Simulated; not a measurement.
# TaNH4O3 at 4 levels of theory: results, times and hardware

TaNH4O3 has 9 atoms, and is taken here with a charge of −1 and with spin multiplicity 2. A run at the RPA@HF/def2-SVPD level (156 basis functions) needed 6.5 s, on 4 threads of an Arm Neoverse V2. Every run below took under a minute.

Neighbour distances: Ta–O 1.91 Å, Ta–N 1.77 Å, O–H 0.96 Å, N–H 1.01 Å. Single points, run with an electronic-structure code. Settings: unrestricted; no search from other starts; core potential. Each one ran with 4 threads of an Arm Neoverse V2.
- PBE-D4 (def2-TZVPD, 236 functions; started from an earlier run): 6.5 s; energy −339.92593 hartree
- r²SCAN-D4 (def2-TZVPD, 236 functions; started from an earlier run): 26 s; energy −340.07082 hartree
- PBE0-D4 (def2-TZVPD, 236 functions; started from an earlier run): 10 s; energy −339.85984 hartree
- RPA@HF (def2-SVPD, 156 functions; no frozen orbitals; scalar-relativistic): 6.5 s; energy −339.03631 hartree, correlation energy −1.18066 hartree

No ratio to PBE-D4/def2-TZVPD is drawn for r²SCAN-D4/def2-TZVPD, PBE0-D4/def2-TZVPD or RPA@HF/def2-SVPD, because of different settings or a start from an earlier run. The highest filled level lies above zero in at least one run, where the extra charge is then held only by the finite basis.

The RPA@HF/def2-SVPD run was launched with `dft run in.yaml --threads 4 --pin off --events-out ev --progress --plain --max-ram 3916MiB`.

Each time is the wall time of a single run on a host shared with other jobs, which makes it rough. The times of the program are those of a development build of December 2026. Results belong to these settings; their convergence is not shown here.
